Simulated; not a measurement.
# How long does r²SCAN take for C2H6AlO?

C2H6AlO (SMILES C[CH+][O][AlH2]) has 10 atoms, and is taken here with a charge of +1 and with spin multiplicity 1. A run at the r²SCAN-D4/def2-SVP level (90 basis functions) took 2.4 s, on 1 thread of an Arm Neoverse V2. Every run below took under ten seconds.

Neighbour distances include: Al–O 1.76 Å, C–O 1.25 Å, C–C 1.44 Å, Al–H 1.52 Å. Single points, computed with an electronic-structure code. Each one ran with 1 thread of an Arm Neoverse V2.
- r²SCAN-D4 (def2-SVP, 90 functions; no search from other starts): 2.4 s; energy −396.90387 hartree
- HF (STO-3G, 30 functions): 0.14 s; energy −391.01979 hartree

No cost ratio is given, since the runs differ in settings.

The r²SCAN-D4/def2-SVP run was launched with `dft run input.yaml --threads 1 --pin off --max-ram 2610MiB --events-out events.jsonl --progress --plain --runs-dir runs`.

Each time is the wall time of a single run on a shared host, where other jobs can slow it. The program was a development build of December 2026, and later builds may differ in speed. Unless noted, its times include a search for a lower state from other starts. Results belong to these settings; their convergence is not shown here.
